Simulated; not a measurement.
# The cost of calculations on Cd3SO2

The system is a crystal of composition Cd3SO2. A run at the r²SCAN level (12 atoms, 6×6×6 k mesh) finished in 2.4 min, on 1 thread of an Intel Xeon Platinum 8375C (Ice Lake). Every run below took under five minutes.

Cell: 12 atoms, space group Cmc2_1, edges of 6.647, 6.647 and 6.116 Å, angles of 90°, 90° and 59.5°, 19.41 Å³ per atom. Single points, computed with an electronic-structure code. Settings: a 6×6×6 k mesh; no spin polarisation. Each run used 1 thread of an Intel Xeon Platinum 8375C (Ice Lake).

| Method | Basis | Gap (eV) | Pressure (GPa) | Largest force (eV/Å) | Wall time | Notes |
| --- | --- | --- | --- | --- | --- | --- |
| PBE | PAW, 420 eV | 0.27 | – | – | 2.0 min | started from an earlier run; also analysis of states |
| r²SCAN | PAW, 500 eV | 0.66 | −2.7 | 0.121 | 2.4 min | also forces and stress |

No ratio is drawn from the two times, since the runs differ in settings.

The r²SCAN run was launched with `dft run input.yaml --threads 1 --pin off --max-ram 2560MiB --backend cpu --events-out ev --progress --plain --runs-dir out`.

Each time is the wall time of a single run on a host shared with other jobs, which makes it rough. The program was a development build of December 2026, and later builds may differ in speed. Gaps are read on the k mesh, which can miss the band edges. Results belong to these settings; their convergence is not shown here.
